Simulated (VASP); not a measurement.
Timings for Ni3Zn: LDA, r²SCAN and more

The system is a crystal of composition Ni3Zn. A relaxation of cell and atoms at the r²SCAN level (4 atoms, 6×6×6 k mesh) finished in 10 min in VASP, with 1 MPI rank on an AMD EPYC (Zen 5).

Starting cell: 4 atoms, space group Pm-3m, edges of 3.531 Å, angles of 90°, 11.01 Å³ per atom. Relaxations of cell and atoms, computed with VASP 6.6.1. Further output: populations. Settings: spin-polarised.

Method  Basis                 k mesh  Relaxed volume (Å³/atom)  Gap (eV)  Net moment (μB)  Wall time  Hardware
LDA     PAW (Ni, Zn), 600 eV  7×7×7   10.55                     none      0.00             7.2 min    1 MPI rank, AMD EPYC 7R43 (Zen 3)
PBEsol  PAW (Ni, Zn), 600 eV  7×7×7   10.93                     none      0.95             54 s       1 MPI rank, Intel Xeon 6975P-C (Granite Rapids)
r²SCAN  PAW (Ni, Zn), 660 eV  6×6×6   11.04                     none      1.36             10 min     1 MPI rank, AMD EPYC (Zen 5)

No ratio to LDA is drawn for r²SCAN, since the runs differ in hardware and settings. The time of r²SCAN includes a first relaxation with PBE, which took 3.8 min. A busy host probably lengthened the run of LDA.

Each step of the r²SCAN run was launched with:
    mpirun -np 1 vasp_std > vasp.out

Each time is the wall time of a single run on a shared host, where other jobs can slow it. Some runs may not have reached the lowest state. Results belong to these settings; their convergence is not shown here.
